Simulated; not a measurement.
# CaHf7O15 at 3 levels of theory: results, times and hardware

The system is a supercell of composition CaHf7O15 with a charge of −1 per cell. A run at the HSE06 level (23 atoms, 1×1×1 shifted k mesh) needed 30 s, on 8 threads of an Intel Xeon 6975P-C (Granite Rapids), building on an earlier run. Every run below took under a minute.

Cell: 23 atoms, edges of 7.471, 6.784 and 7.336 Å, angles of 63.8°, 65.7° and 61.7°, 12.35 Å³ per atom. Single points with forces, run with an electronic-structure code. Settings: a 1×1×1 shifted k mesh; spin-polarised; total moment held. Each one ran with 8 threads of an Intel Xeon 6975P-C (Granite Rapids).

| Method | Basis | Gap (eV) | Largest force (eV/Å) | Net moment (μB) | Wall time | Notes |
| --- | --- | --- | --- | --- | --- | --- |
| PBE | PAW (an earlier set), 550 eV | 1.24 | 0.023 | 1.00 | 3.2 s |  |
| r²SCAN | PAW (an earlier set), 500 eV | 1.59 | 0.245 | 1.00 | 6.5 s |  |
| HSE06 | PAW (an earlier set), 420 eV | 2.23 | 0.287 | 1.00 | 30 s | started from an earlier run; also populations, field gradients and analysis of states |

No ratio to PBE is drawn for r²SCAN or HSE06, since the runs differ in settings. At one k point in this cell, the results of HSE06 may be off.

The HSE06 run was launched with `dft run input.yaml --threads 8 --pin off --max-ram 18841MiB --backend cpu --events-out ev --progress --plain --runs-dir out`.

Each time is the wall time of a single run on a shared host, where other jobs can slow it. The times of the program are those of a development build of December 2026. With spin, its times can include a search for a lower state. Gaps lie between the cell's highest filled and lowest empty level on the k mesh. The 1×1×1 mesh is coarse, and a denser one would cost more. Results belong to these settings; their convergence is not shown here.
